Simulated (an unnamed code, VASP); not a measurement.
# TiPbO3: results and run times by method

The system is a crystal of composition TiPbO3. A run at the G₀W₀@PBE level (5 atoms, 4×4×4 k mesh) needed 5.3 min in the unnamed code, on 4 threads of an Intel Xeon Platinum 8259CL (Cascade Lake).

Cell: 5 atoms, space group P4mm, edges of 3.843, 3.843 and 4.483 Å, angles of 90°, 13.24 Å³ per atom. Single points, run with the unnamed code. Settings: no spin polarisation.

| Method | Basis | k mesh | Gap (eV) | Pressure (GPa) | Largest force (eV/Å) | Wall time | Hardware | Notes |
| --- | --- | --- | --- | --- | --- | --- | --- | --- |
| PBE | PAW, 420 eV | 6×6×6 | 1.83 | 4.2 | 0.200 | 5.3 s | 4 threads, Intel Xeon Platinum 8259CL (Cascade Lake) | also forces, stress, bands on a path and fields on a grid |
| r²SCAN | PAW, 500 eV | 6×6×6 | 2.15 | 0.0 | 0.003 | 8.8 s | 4 threads, Intel Xeon Platinum 8259CL (Cascade Lake) | also forces, stress and bands on a path |
| HSE06 | PAW, 420 eV | 4×4×4 | 3.06 | −1.2 | 0.476 | 70 s | 4 threads, Intel Xeon Platinum 8259CL (Cascade Lake) | also forces, stress, bands on a path and fields on a grid |
| HSE06 | PAW, 420 eV | 4×4×4 | 3.06 | −1.2 | 0.476 | 86 s | 1 × NVIDIA H100 + 2 threads, AMD EPYC 7R13 (Zen 3) | also forces, stress, bands on a path and fields on a grid |
| PBE0 | PAW, 420 eV | 4×4×4 | 3.78 | −1.3 | 0.482 | 67 s | 4 threads, Intel Xeon Platinum 8259CL (Cascade Lake) | also forces, stress and bands on a path |
| G₀W₀@PBE | PAW, 420 eV | 4×4×4 | 3.49 | – | – | 5.3 min | 4 threads, Intel Xeon Platinum 8259CL (Cascade Lake) | 362 empty bands; screening to 180 eV; contour deformation |

No ratio to PBE is drawn for the higher levels, since the runs differ in hardware or settings. The 3.49 eV of G₀W₀@PBE is a quasiparticle gap; its starting point has 1.83 eV.

Starting cell: 5 atoms, space group P4mm, edges of 3.899, 3.899 and 4.150 Å, angles of 90°, 12.62 Å³ per atom. Relaxations of cell and atoms, computed with VASP 6.6.1. Settings: plane waves to 600 eV with PAW (O, Pb_d, Ti_sv); an 8×8×8 k mesh; no spin polarisation. Hardware for each run: 2 MPI ranks on an Intel Xeon Platinum 8488C (Sapphire Rapids).

| Method | Relaxed volume (Å³/atom) | Gap (eV) |
| --- | --- | --- |
| PBEsol | 12.52 | 1.64 |
| r²SCAN | 12.98 | 2.11 |

The cell relaxes to 12.98 Å³ per atom with r²SCAN, against 12.52 with PBEsol.

The G₀W₀@PBE run was launched with `dft run input.yaml --threads 4 --pin off --max-ram 9216MiB --backend cpu --events-out ev --progress --plain --runs-dir out`.

Times are wall-clock times, each measured once on a host shared with other jobs, which makes it rough. Other jobs may have used the GPU too. The unnamed code was a development build of December 2026, and later builds may differ in speed. Gaps are read on the k mesh, which can miss the band edges. Results belong to these settings; their convergence is not shown here.
